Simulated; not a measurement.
# C3H2FGa: results and run times by method

C3H2FGa (SMILES FCC#[C][Ga]) has 7 atoms, and is taken here as neutral and with spin multiplicity 3, which need not be its ground state. A run at the PBE0/def2-TZVPD level (223 basis functions) needed 65 s, on 2 threads of an Intel Xeon Platinum 8259CL (Cascade Lake). Every run below took under five minutes.

Neighbour distances: Ga–C 2.01 Å, C–F 1.38 Å, C–C 1.23 to 1.46 Å, C–H 1.11 Å. Single point, run with an electronic-structure code. Settings: def2-TZVPD (223 functions); unrestricted. PBE0 took 65 s on 2 threads of an Intel Xeon Platinum 8259CL (Cascade Lake). Result: energy −2139.63921 hartree.

Another geometry was used too. Neighbour distances: Ga–C 2.10 Å, C–F 1.38 Å, C–C 1.22 to 1.45 Å, C–H 1.10 Å. Single point, computed with an electronic-structure code. Settings: def2-SVP (98 functions); unrestricted; no search from other starts. r²SCAN-D4 took 4.5 s on 2 threads of an Intel Xeon Platinum 8259CL (Cascade Lake). Result: energy −2139.50196 hartree.

The PBE0/def2-TZVPD run was launched with `dft run input.yaml --threads 2 --pin off --max-ram 4350MiB --events-out events.jsonl --progress --plain --runs-dir runs`.

Times are wall-clock times, each measured once on a host shared with other jobs, which makes it rough. The program was a development build of December 2026, and later builds may differ in speed. Unless noted, its times include a search for a lower state from other starts. The results hold for the settings shown, and need not be converged.
